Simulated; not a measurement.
# C10H16CrN2O2: results and run times by method

C10H16CrN2O2 has 31 atoms, and is taken here as neutral and with spin multiplicity 5, which need not be its ground state. A run at the RPA@PBE/def2-TZVP level (575 basis functions) took 11 s, on one NVIDIA H100 GPU and 2 threads of an AMD EPYC 7R13 (Zen 3), building on an earlier run. Every run below took under a minute.

Neighbour distances include: Cr–O 1.96 Å, Cr–N 1.99 Å, C–O 1.29 Å, C–N 1.33 Å. Single points, run with an electronic-structure code. Settings: unrestricted; no search from other starts. Each one ran with one NVIDIA H100 GPU and 2 threads of an AMD EPYC 7R13 (Zen 3).

| Method | Basis | Energy (hartree) | Correlation energy (hartree) | Wall time | Notes |
| --- | --- | --- | --- | --- | --- |
| PBE-D4 | def2-TZVP (575 functions) | −1694.53392 | – | 4.9 s | density fitting; started from an earlier run; also forces |
| r²SCAN-D4 | def2-TZVP (575 functions) | −1695.16361 | – | 5.5 s | density fitting; started from an earlier run |
| HF | 6-31G (185 functions) | −1689.76166 | – | 2.3 s |  |
| B3LYP-D4 | 6-31G (185 functions) | −1695.09255 | – | 3.9 s |  |
| PBE0-D4 | def2-TZVP (575 functions) | −1694.58457 | – | 5.5 s | density fitting; started from an earlier run; also forces |
| MP2 | def2-TZVP (575 functions) | −1693.17691 | −2.82955 | 6.5 s | 19 frozen orbitals; started from an earlier run |
| RPA@PBE | def2-TZVP (575 functions) | −1694.64315 | −4.54255 | 11 s | 19 frozen orbitals; started from an earlier run |

No ratio to PBE-D4/def2-TZVP is drawn for the higher levels, because of different settings or a start from an earlier run.

The RPA@PBE/def2-TZVP run was launched with `dft run in.yaml --threads 2 --pin off --events-out ev --progress --plain --max-ram 22528MiB --backend cuda --devices 0, --max-vram 18GiB`.

Times are wall-clock times, each measured once on a shared host, where other jobs can slow it. Other jobs may have used the GPU too. The program was a development build of December 2026, and later builds may differ in speed. Results belong to these settings; their convergence is not shown here.
